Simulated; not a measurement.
Cu2Al at 2 levels of theory: results, times and hardware

The system is a crystal of composition Cu2Al. A run at the r²SCAN level (3 atoms, 12×12×14 k mesh) needed 12 s, on 1 thread of an Intel Xeon 6975P-C (Granite Rapids). Every run below took under a minute.

Starting cell: 3 atoms, space group P-3m1, edges of 2.687, 2.687 and 6.583 Å, angles of 90°, 90° and 120°, 13.72 Å³ per atom. Relaxation of cell and atoms, computed with an electronic-structure code. Settings: plane waves to 420 eV with PAW; a 6×6×4 k mesh; no spin polarisation. PBE took 4.0 s on 1 thread of an Intel Xeon 6975P-C (Granite Rapids). Result: relaxed volume 13.07 Å³/atom, no gap.

Another cell: 3 atoms, space group P-3m1, edges of 4.124, 4.124 and 2.623 Å, angles of 90°, 90° and 120°, 12.88 Å³ per atom. Single point with forces and stress, run with an electronic-structure code. Settings: plane waves to 500 eV with PAW; a 12×12×14 k mesh; no spin polarisation. r²SCAN took 12 s on 1 thread of an Intel Xeon 6975P-C (Granite Rapids). Result: no gap, pressure −4.8 GPa, largest force 0.040 eV/Å.

The r²SCAN run was launched with:
    dft run input.yaml --threads 1 --pin off --max-ram 2560MiB --backend cpu --events-out ev --progress --plain --runs-dir out

Each time is the wall time of a single run on a host shared with other jobs, which makes it rough. The times of the program are those of a development build of December 2026. The 6×6×4 mesh is coarse, and a denser one would cost more. Results belong to these settings; their convergence is not shown here.
